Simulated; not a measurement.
The cost of calculations on PbSe2

PbSe2 has 3 atoms, and is taken here as neutral and with spin multiplicity 1. A run at the CCSD(T)/def2-TZVPP level (146 basis functions) took 11 s, on 4 threads of an AMD EPYC 7B13 (Zen 3), building on an earlier run.

Neighbour distances: Pb–Se 2.62 Å, Se–Se 2.44 Å. Single points, run with an electronic-structure code. Settings: no search from other starts; core potential; started from an earlier run. Each one ran with 4 threads of an AMD EPYC 7B13 (Zen 3).

Method     Basis                       Energy (hartree)  Correlation energy (hartree)  HOMO–LUMO gap (eV)  Dipole (D)  Wall time  Notes
PBE-D4     def2-TZVP (146 functions)   −4995.39403       –                             1.19                –           1.1 s
revPBE-D4  def2-TZVP (146 functions)   −4995.76584       –                             1.23                –           1.1 s
r²SCAN-D4  def2-TZVP (146 functions)   −4996.13882       –                             1.49                4.25        2.5 s      also forces
BHLYP-D4   def2-TZVP (146 functions)   −4995.92566       –                             4.31                –           2.0 s
PBE0-D4    def2-TZVP (146 functions)   −4995.50684       –                             2.80                –           1.9 s
ωB97M-V    def2-TZVP (146 functions)   −4995.72377       –                             6.48                –           4.6 s
B2PLYP     def2-TZVP (146 functions)   −4995.08753       –                             –                   –           3.3 s      22 frozen orbitals
MP2        def2-TZVP (146 functions)   −4992.52547       −0.92455                      –                   –           2.0 s      22 frozen orbitals
RPA@PBE    def2-TZVP (146 functions)   −4992.80763       −1.26359                      –                   –           2.6 s      22 frozen orbitals
CCSD(T)    def2-TZVPP (146 functions)  −4992.52844       −0.92752                      –                   –           11 s       22 frozen orbitals

No ratio to PBE-D4/def2-TZVP is drawn for the higher levels, because of different settings or a start from an earlier run.

The CCSD(T)/def2-TZVPP run was launched with:
    dft run in.yaml --threads 4 --pin off --events-out ev --progress --plain --max-ram 3916MiB

Times are wall-clock times, each measured once on a shared host, where other jobs can slow it. The program was a development build of December 2026, and later builds may differ in speed. The results hold for the settings shown, and need not be converged.
